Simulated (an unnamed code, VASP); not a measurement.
# What r²SCAN cost for ZrPb2

The system is a crystal of composition ZrPb2. A relaxation of cell and atoms at the r²SCAN level (6 atoms, 6×6×6 k mesh) took 74 s in the unnamed code, on 1 thread of an Arm Neoverse V2.

Starting cell: 6 atoms, space group Fd-3m, edges of 5.300 Å, angles of 60°, 17.55 Å³ per atom. Relaxation of cell and atoms, run with the unnamed code. Settings: plane waves to 500 eV with PAW; a 6×6×6 k mesh; no spin polarisation. r²SCAN took 74 s on 1 thread of an Arm Neoverse V2. Result: relaxed volume 28.19 Å³/atom, no gap.

Another cell: 6 atoms, space group Fd-3m, edges of 6.139 Å, angles of 60°, 27.26 Å³ per atom. Single point with fields on a grid, run with VASP 6.6.1. Settings: plane waves to 500 eV with PAW (Pb_d, Zr_sv); a 6×6×6 k mesh; no spin polarisation; PBEsol with 1 MPI rank on an Intel Xeon Platinum 8488C (Sapphire Rapids). Result: no gap, pressure 0.2 GPa.

A busy host probably lengthened the run of PBEsol.

The r²SCAN run was launched with `dft run input.yaml --threads 1 --pin off --max-ram 2560MiB --backend cpu --events-out ev --progress --plain --runs-dir out`.

Times are wall-clock times, each measured once on a host shared with other jobs, which makes it rough. The unnamed code was a development build of December 2026, and later builds may differ in speed. The results hold for the settings shown, and need not be converged.
